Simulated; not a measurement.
# How long does CCSD(T) take for CH6B2N?

CH6B2N has 10 atoms, and is taken here with a charge of +1 and with spin multiplicity 1. A run at the CCSD(T)/def2-TZVP level (160 basis functions) took 8.4 s, on 2 threads of an Intel Xeon 6975P-C (Granite Rapids). Every run below took under ten seconds.

Neighbour distances include: B–N 1.40 Å, B–C 1.71 Å, B–B 1.83 Å, N–H 1.02 Å. Single points, run with an electronic-structure code. Each one ran with 2 threads of an Intel Xeon 6975P-C (Granite Rapids).
- PBE0 (def2-TZVPD, 202 functions; also forces): 2.3 s; energy −145.78388 hartree, HOMO–LUMO gap 9.39 eV
- CCSD(T) (def2-TZVP, 160 functions; 4 frozen orbitals): 8.4 s; energy −145.61794 hartree, correlation energy −0.61797 hartree

No cost ratio is given, since the runs differ in settings.

The CCSD(T)/def2-TZVP run was launched with `dft run input.yaml --threads 2 --pin off --max-ram 4350MiB --events-out events.jsonl --progress --plain --runs-dir runs`.

Each time is the wall time of a single run on a shared host, where other jobs can slow it. The times of the program are those of a development build of December 2026. Unless noted, its times include a search for a lower state from other starts. The results hold for the settings shown, and need not be converged.
